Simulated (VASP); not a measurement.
# Timings for Si29C3: PBEsol and HSE06

The system is a periodic cell of composition Si29C3. A run at the HSE06 level (64 atoms, 1×1×1 k mesh) took 4.9 min in VASP, on one NVIDIA H100 GPU and 4 MPI ranks on an AMD EPYC 7R13 (Zen 3). Every run below took under ten minutes.

Cell: 64 atoms, space group P1, edges of 10.468 Å, angles of 90°, 17.92 Å³ per atom. Single points with forces and stress, computed with VASP 6.6.1. Settings: plane waves to 520 eV with PAW (C, Si); no spin polarisation.

| Method | k mesh | Gap (eV) | Pressure (GPa) | Largest force (eV/Å) | Wall time | Hardware | Notes |
| --- | --- | --- | --- | --- | --- | --- | --- |
| PBEsol | 1×1×1 shifted | 0.88 | 0.1 | 0.021 | 8.0 min | 1 MPI rank, Intel Xeon Platinum 8259CL (Cascade Lake) |  |
| HSE06 | 1×1×1 | 0.78 | 0.1 | 0.125 | 4.9 min | 1 × NVIDIA H100 + 4 MPI ranks, AMD EPYC 7R13 (Zen 3) | PRECFOCK = Fast |

No cost ratio is given, since the runs differ in hardware and settings. The time of HSE06 includes a first step with PBE, which took 88 s. A busy host probably lengthened the run of HSE06.

Each step of the HSE06 run was launched with `mpirun -np 4 vasp_gam > vasp.out`.

Times are wall-clock times, each measured once on a shared host, where other jobs can slow it. Other jobs may have used the GPU too. Gaps are read on the k mesh, which can miss the band edges. The results hold for the settings shown, and need not be converged.
